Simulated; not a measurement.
# How long does r²SCAN take for C4H5F3S2?

C4H5F3S2 (SMILES CC1(SC(F)(F)F)CS1) has 14 atoms, and is taken here as neutral and with spin multiplicity 1. A run at the r²SCAN-D4/def2-SVP level (159 basis functions) took 2.5 s, on 4 threads of an Arm Neoverse V1. Every run below took under ten seconds.

Neighbour distances: C–S 1.80 to 1.83 Å, C–F 1.33 to 1.34 Å, C–C 1.48 to 1.50 Å, C–H 1.08 to 1.09 Å. Single points, computed with an electronic-structure code. Each run used 4 threads of an Arm Neoverse V1.
- r²SCAN-D4 (def2-SVP, 159 functions; no search from other starts): 2.5 s; energy −1250.47192 hartree
- HF (STO-3G, 58 functions): 0.28 s; energy −1232.99421 hartree

No ratio is drawn from the two times, since the runs differ in settings.

The r²SCAN-D4/def2-SVP run was launched with `dft run input.yaml --threads 4 --pin off --max-ram 7830MiB --events-out events.jsonl --progress --plain --runs-dir runs`.

Each time is the wall time of a single run on a shared host, where other jobs can slow it. The program was a development build of December 2026, and later builds may differ in speed. Unless noted, its times include a search for a lower state from other starts. Results belong to these settings; their convergence is not shown here.
